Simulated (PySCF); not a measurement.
# C4H7O4S: results and run times by method

C4H7O4S (SMILES CS(=O)(=O)CCC(=O)[O-]) has 16 atoms, and is taken here with a charge of −1 and with spin multiplicity 1. An NMR calculation at the PBE0/pcSseg-1 level (195 basis functions) needed 65 s in PySCF, on 1 thread of an Arm Neoverse N1. Every run below took under five minutes.

Neighbour distances include: S–O 1.45 Å, C–S 1.81 Å, C–O 1.23 to 1.24 Å, C–C 1.51 to 1.60 Å. NMR calculations, computed with PySCF 2.14.0 (with in-house routines). Settings: density fitting. Each one ran with 1 thread of an Arm Neoverse N1.

| Method | Basis | Mean C shielding (ppm) | Mean H shielding (ppm) | HOMO–LUMO gap (eV) | Wall time | Notes |
| --- | --- | --- | --- | --- | --- | --- |
| LDA | IGLO-II (253 functions) | 102.3 | 28.18 | 4.15 | 70 s |  |
| PBE0 | pcSseg-1 (195 functions) | 107.7 | 28.47 | 6.69 | 65 s | also field gradients |

No ratio is drawn from the two times, since the runs differ in settings.

Each time is the wall time of a single run on a shared host, where other jobs can slow it. Results belong to these settings; their convergence is not shown here.
